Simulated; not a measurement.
The cost of calculations on C2H6Cl2HfSe2

C2H6Cl2HfSe2 has 13 atoms, and is taken here with a charge of +1 and with spin multiplicity 2. A run at the PBE0-D3(BJ)-ATM/def2-TZVPD level (377 basis functions) took 14 s, on one NVIDIA H100 GPU and 4 threads of an AMD EPYC 7R13 (Zen 3). Every run below took under a minute.

Neighbour distances: Hf–Se 2.54 to 2.59 Å, Hf–Cl 2.30 to 2.39 Å, C–Se 1.92 to 2.05 Å, C–H 1.02 to 1.17 Å. The geometry need not be a minimum. Single point, run with an electronic-structure code. Settings: def2-TZVPD (377 functions); unrestricted; core potential. PBE0-D3(BJ)-ATM took 14 s on one NVIDIA H100 GPU and 4 threads of an AMD EPYC 7R13 (Zen 3). Result: energy −5850.37818 hartree.

Another geometry was used too. Neighbour distances: Hf–Se 2.52 Å, Hf–Cl 2.33 to 2.37 Å, C–Se 1.92 to 1.98 Å, C–H 1.06 to 1.18 Å. The geometry need not be a minimum. Single point, computed with an electronic-structure code. Settings: def2-SVPD (259 functions); restricted open-shell; core potential. revPBE took 34 s on 4 threads of an AMD EPYC 7R13 (Zen 3). Result: energy −5849.82855 hartree.

The PBE0-D3(BJ)-ATM/def2-TZVPD run was launched with:
    dft run in.yaml --threads 4 --pin off --events-out ev --progress --plain --max-ram 66560MiB --backend cuda --devices 0, --max-vram 37GiB

Times are wall-clock times, each measured once on a host shared with other jobs, which makes it rough. Other jobs may have used the GPU too. The times of the program are those of a development build of December 2026. Unless noted, its times include a search for a lower state from other starts. The results hold for the settings shown, and need not be converged.
